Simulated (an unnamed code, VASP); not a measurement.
# What r²SCAN cost for AsP

The system is a crystal of composition AsP. A relaxation of cell and atoms at the r²SCAN+rVV10 level (4 atoms, 6×6×4 k mesh) needed 10 min in VASP, with 1 MPI rank on an Intel Xeon Platinum 8481C (Sapphire Rapids).

Starting cell: 4 atoms, space group P6_3mc, edges of 4.364, 4.364 and 5.260 Å, angles of 90°, 90° and 120°, 21.69 Å³ per atom. Relaxation of cell and atoms, run with VASP 6.6.1. Settings: plane waves to 550 eV with PAW (As, P); a 6×6×4 k mesh; no spin polarisation. r²SCAN+rVV10 took 10 min with 1 MPI rank on an Intel Xeon Platinum 8481C (Sapphire Rapids). Result: relaxed volume 22.32 Å³/atom, no gap.

The time of r²SCAN+rVV10 includes a first relaxation with PBE, which took 81 s.

Starting cell: 4 atoms, space group P6_3mc, edges of 4.033, 4.033 and 6.550 Å, angles of 90°, 90° and 120°, 23.07 Å³ per atom. Relaxation of cell and atoms, run with the unnamed code. Settings: plane waves to 420 eV with PAW; a 6×6×4 k mesh; no spin polarisation; PBEsol. Result: relaxed volume 21.69 Å³/atom, no gap.

Each step of the r²SCAN+rVV10 run was launched with `mpirun -np 1 vasp_std > vasp.out`.

Times are wall-clock times, each measured once on a host shared with other jobs, which makes it rough. The results hold for the settings shown, and need not be converged.
